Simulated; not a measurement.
# What PBE and HSE06 cost for Zr8CO15

The system is a supercell of composition Zr8CO15 with a charge of −1 per cell. A run at the HSE06 level (24 atoms, 1×1×1 shifted k mesh) finished in 18 s, on 8 threads of an Intel Xeon 6975P-C (Granite Rapids), building on an earlier run. Every run below took under a minute.

Cell: 24 atoms, edges of 7.511, 6.818 and 7.376 Å, angles of 63.8°, 65.7° and 61.7°, 12.02 Å³ per atom. Single points with forces, run with an electronic-structure code. Settings: a 1×1×1 shifted k mesh; spin-polarised; total moment held. Each run used 8 threads of an Intel Xeon 6975P-C (Granite Rapids).

| Method | Basis | Gap (eV) | Largest force (eV/Å) | Net moment (μB) | Wall time | Notes |
| --- | --- | --- | --- | --- | --- | --- |
| PBE | PAW (an earlier set), 550 eV | 0.80 | 0.010 | 1.00 | 2.7 s |  |
| r²SCAN | PAW (an earlier set), 500 eV | 1.30 | 0.096 | 1.00 | 4.3 s |  |
| HSE06 | PAW (an earlier set), 420 eV | 2.13 | 0.204 | 1.00 | 18 s | started from an earlier run; also populations, field gradients and analysis of states |

No ratio to PBE is drawn for r²SCAN or HSE06, since the runs differ in settings.

The HSE06 run was launched with `dft run input.yaml --threads 8 --pin off --max-ram 18841MiB --backend cpu --events-out ev --progress --plain --runs-dir out`.

Each time is the wall time of a single run on a shared host, where other jobs can slow it. The times of the program are those of a development build of December 2026. With spin, its times can include a search for a lower state. Gaps lie between the cell's highest filled and lowest empty level on the k mesh. The 1×1×1 mesh is coarse, and a denser one would cost more. The results hold for the settings shown, and need not be converged.
